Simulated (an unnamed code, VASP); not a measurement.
# In2Ga6N8 at 3 levels of theory: results, times and hardware

The system is an interface cell of composition In2Ga6N8. A run at the HSE06 level (16 atoms, 4×4×1 k mesh) finished in 9.2 s in the unnamed code, on one NVIDIA GB300 GPU and 8 threads of an Arm Neoverse V2.

Cell: 16 atoms, edges of 3.183, 3.183 and 21.712 Å, angles of 90°, 90° and 120°. Single points with forces, populations and analysis of states, computed with the unnamed code. Settings: a 4×4×1 k mesh; no spin polarisation. Each one ran with one NVIDIA GB300 GPU and 8 threads of an Arm Neoverse V2.
- r²SCAN (plane waves to 500 eV with PAW): 2.8 s; gap 0.43 eV, largest force 0.074 eV/Å
- HSE06 (plane waves to 420 eV with PAW): 9.2 s; gap 1.18 eV, largest force 0.218 eV/Å

No cost ratio is given, since the runs differ in settings.

The cell is the same as above. Single points with forces and stress, run with VASP 6.6.1. Settings: no spin polarisation. Hardware for each run: 1 MPI rank on an AMD EPYC (Zen 5).
- PBEsol (plane waves to 520 eV with PAW (Ga_d, In_d, N); 6×6×1 mesh; also fields on a grid): gap 0.15 eV, largest force 0.056 eV/Å
- r²SCAN (plane waves to 580 eV with PAW (Ga_d, In_d, N); 4×4×1 mesh): gap 0.41 eV, largest force 0.047 eV/Å

r²SCAN includes a first step with PBE.

The HSE06 run was launched with `dft run in.yaml --threads 8 --pin off --max-ram 118750MiB --runs-dir r --events-out ev --progress --plain --backend cuda --devices 0,`.

Times are wall-clock times, each measured once on a host shared with other jobs, which makes it rough. Other jobs may have used the GPU too. The unnamed code was a development build of December 2026, and later builds may differ in speed. Gaps lie between the cell's highest filled and lowest empty level on the k mesh. The results hold for the settings shown, and need not be converged.
